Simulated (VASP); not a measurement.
# B7P8 at 2 levels of theory: results, times and hardware

The system is a supercell of composition B7P8 with a charge of −1 per cell. A run at the r²SCAN level (15 atoms, 5×5×5 k mesh) finished in 9.2 min in VASP, with 1 MPI rank on an Intel Xeon Platinum 8375C (Ice Lake). Every run below took under ten minutes.

Cell: 15 atoms, edges of 6.473 Å, angles of 60°, 12.78 Å³ per atom. Single point with forces, stress and populations, computed with VASP 6.6.1. Settings: plane waves to 520 eV with PAW (B, P); a 4×4×4 k mesh; spin-polarised. PBE took 4.6 min with 1 MPI rank on an Intel Xeon 6975P-C (Granite Rapids). Result: no gap, largest force 0.383 eV/Å.

Another structure of this composition: 15 atoms, edges of 6.444 Å, angles of 60°, 12.61 Å³ per atom. Single point with forces, stress and populations, run with VASP 6.6.1. Settings: plane waves to 460 eV with PAW (B, P); a 5×5×5 k mesh; spin-polarised. r²SCAN took 9.2 min with 1 MPI rank on an Intel Xeon Platinum 8375C (Ice Lake). Result: no gap, largest force 0.411 eV/Å.

The time of r²SCAN includes a first step with PBE, which took 3.3 min.

Each step of the r²SCAN run was launched with `mpirun -np 1 vasp_std > vasp.out`.

Each time is the wall time of a single run on a shared host, where other jobs can slow it. Results belong to these settings; their convergence is not shown here.
